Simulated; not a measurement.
# What PBE and r²SCAN cost for BeTe4

The system is a crystal of composition BeTe4. A run at the r²SCAN level (5 atoms, 10×10×4 k mesh) took 84 s, on 1 thread of an Intel Xeon at 2.7 GHz.

Cell: 5 atoms, space group C2, edges of 4.216, 4.216 and 9.039 Å, angles of 101.4°, 101.4° and 75.4°, 30.11 Å³ per atom. Single points with forces and stress, run with an electronic-structure code. Settings: a 10×10×4 k mesh; no spin polarisation. Each one ran with 1 thread of an Intel Xeon at 2.7 GHz.

| Method | Basis | Gap (eV) | Pressure (GPa) | Largest force (eV/Å) | Wall time | Notes |
| --- | --- | --- | --- | --- | --- | --- |
| PBE | PAW, 420 eV | none | 0.0 | 0.002 | 3.9 min | also bands on a path, DOS, Bader charges, populations and fields on a grid |
| r²SCAN | PAW, 500 eV | 0.08 | −0.4 | 0.249 | 84 s |  |

No ratio is drawn from the two times, since the runs differ in settings.

The r²SCAN run was launched with `dft run input.yaml --threads 1 --pin off --max-ram 2560MiB --backend cpu --events-out ev --progress --plain --runs-dir out`.

Each time is the wall time of a single run on a host shared with other jobs, which makes it rough. The times of the program are those of a development build of December 2026. Gaps are read on the k mesh, which can miss the band edges. The results hold for the settings shown, and need not be converged.
